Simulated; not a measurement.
# ZnSiNH2Cl: results and run times by method

ZnSiNH2Cl has 6 atoms, and is taken here as neutral and with spin multiplicity 1. A run at the CCSD(T)/def2-TZVP level (165 basis functions) needed 88 s, on 2 threads of an Arm Neoverse V2. Every run below took under five minutes.

Neighbour distances include: Zn–Cl 2.65 Å, Zn–N 1.90 Å, Si–Cl 2.23 Å, Si–N 1.69 Å. Single points, run with an electronic-structure code. Each one ran with 2 threads of an Arm Neoverse V2.

| Method | Basis | Energy (hartree) | Correlation energy (hartree) | HOMO–LUMO gap (eV) | Dipole (D) | Wall time | Notes |
| --- | --- | --- | --- | --- | --- | --- | --- |
| PBE0 | def2-TZVPD (195 functions) | −2584.56700 | – | 5.37 | 2.20 | 9.3 s | also forces |
| CCSD(T) | def2-TZVP (165 functions) | −2583.11034 | −1.15641 | – | – | 88 s | 16 frozen orbitals |

No ratio is drawn from the two times, since the runs differ in settings.

Another geometry was used too. Neighbour distances include: Zn–Cl 2.36 Å, Zn–N 1.92 Å, Si–Cl 2.27 Å, Si–N 1.67 Å. Single point, computed with an electronic-structure code. Settings: def2-SVP (91 functions); no search from other starts. r²SCAN-D4 took 2.2 s on 2 threads of an Arm Neoverse V2. Result: energy −2584.46775 hartree, HOMO–LUMO gap 3.84 eV.

The CCSD(T)/def2-TZVP run was launched with `dft run input.yaml --threads 2 --pin off --max-ram 4350MiB --events-out events.jsonl --progress --plain --runs-dir runs`.

Each time is the wall time of a single run on a host shared with other jobs, which makes it rough. The times of the program are those of a development build of December 2026. Unless noted, its times include a search for a lower state from other starts. The results hold for the settings shown, and need not be converged.
